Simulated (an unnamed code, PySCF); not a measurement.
Timings for PH: PBE, CCSDTQ and more

PH has 2 atoms, and is taken here with a charge of −1 and with spin multiplicity 2. A run at the CCSDTQ/aug-cc-pVDZ level (36 basis functions) finished in 39 s in the unnamed code, on one NVIDIA H100 GPU and 2 threads of an AMD EPYC 7R13 (Zen 3). Every run below took under five minutes.

Neighbour distances: P–H 1.44 Å. The geometry need not be a minimum. Single points, run with the unnamed code.

Method         Basis                       Energy (hartree)  Correlation energy (hartree)  Wall time  Hardware                                            Notes
LDA            aug-cc-pVTZ (73 functions)  −340.64779        –                             2.5 s      1 thread, Arm Neoverse N1                           unrestricted
PBE            aug-cc-pVTZ (73 functions)  −341.76562        –                             7.0 s      1 thread, Arm Neoverse N1                           unrestricted
r²SCAN         aug-cc-pVTZ (73 functions)  −341.89905        –                             5.0 s      1 thread, Arm Neoverse N1                           unrestricted
HF             aug-cc-pVTZ (73 functions)  −341.29208        –                             2.5 s      1 thread, Arm Neoverse N1                           unrestricted
B3LYP          aug-cc-pVTZ (73 functions)  −341.95120        –                             2.6 s      1 thread, Arm Neoverse N1                           unrestricted
PBE0           aug-cc-pVTZ (73 functions)  −341.79476        –                             1.5 s      1 thread, Arm Neoverse N1                           unrestricted
ωB97M-V        aug-cc-pVTZ (73 functions)  −341.89952        –                             6.0 s      1 thread, Arm Neoverse N1                           unrestricted
B2PLYP         aug-cc-pVTZ (73 functions)  −341.80196        –                             2.8 s      1 thread, Arm Neoverse N1                           5 frozen orbitals; unrestricted
MP2            cc-pVDZ (23 functions)      −341.35791        −0.10279                      0.21 s     1 thread, Arm Neoverse N1                           5 frozen orbitals; unrestricted
RPA@PBE        aug-cc-pVTZ (73 functions)  −341.56576        −0.28421                      19 s       1 thread, Arm Neoverse N1                           5 frozen orbitals; unrestricted
MRCISD+Q(3,3)  aug-cc-pVDZ (36 functions)  −341.42761        –                             1.2 s      1 thread, AMD EPYC 7R13 (Zen 3)                     frozen core; restricted open-shell
CCSD(T)        aug-cc-pVTZ (73 functions)  −341.46852        −0.17643                      16 s       1 thread, Arm Neoverse N1                           5 frozen orbitals; unrestricted
CCSDT(Q)       aug-cc-pVTZ (73 functions)  −341.46997        −0.17788                      2.3 min    1 thread, Arm Neoverse N1                           5 frozen orbitals; unrestricted
CCSDTQ         aug-cc-pVDZ (36 functions)  −341.42816        −0.14664                      39 s       1 × NVIDIA H100 + 2 threads, AMD EPYC 7R13 (Zen 3)  5 frozen orbitals; unrestricted
full CI        STO-3G (10 functions)       −337.18147        –                             0.12 s     1 thread, Arm Neoverse N1                           5 frozen orbitals; restricted open-shell

No ratio to PBE/aug-cc-pVTZ is drawn for the higher levels, because of different hardware or settings or searches for a lower state. The highest filled level lies above zero in at least one run, where the extra charge is then held only by the finite basis. CCSDT(Q)/aug-cc-pVTZ lies 1.45 millihartree below CCSD(T)/aug-cc-pVTZ.

Another geometry was used too. Neighbour distances: P–H 1.45 Å. Single points, run with PySCF 2.14.0 (with in-house routines). Settings: unrestricted. Hardware for each run: 1 thread of an Arm Neoverse V1.

Method       Basis                        Energy (hartree)  Correlation energy (hartree)  Notes
HF           aug-cc-pVTZ (73 functions)   −341.29243        –                             density fitting
PBE0-D3(BJ)  ma-def2-TZVP (47 functions)  −341.79017        –                             density fitting
MP2          aug-cc-pVTZ (73 functions)   −341.43787        −0.14586                      5 frozen orbitals
CCSD(T)      aug-cc-pVTZ (73 functions)   −341.46850        −0.17649                      5 frozen orbitals

No ratio to HF/aug-cc-pVTZ is drawn for PBE0-D3(BJ)/ma-def2-TZVP, MP2/aug-cc-pVTZ or CCSD(T)/aug-cc-pVTZ, since the runs differ in settings. The highest filled level lies above zero in at least one run, where the extra charge is then held only by the finite basis. MP2/aug-cc-pVTZ gives 83 % of the correlation energy of CCSD(T)/aug-cc-pVTZ.

The CCSDTQ/aug-cc-pVDZ run was launched with:
    dft run in.yaml --threads 2 --pin off --events-out ev --progress --plain --max-ram 24576MiB --backend cuda --devices 0, --max-vram 18GiB

Times are wall-clock times, each measured once on a host shared with other jobs, which makes it rough. Other jobs may have used the GPU too. The unnamed code was a development build of December 2026, and later builds may differ in speed. Unless noted, its times include a search for a lower state from other starts. Results belong to these settings; their convergence is not shown here.
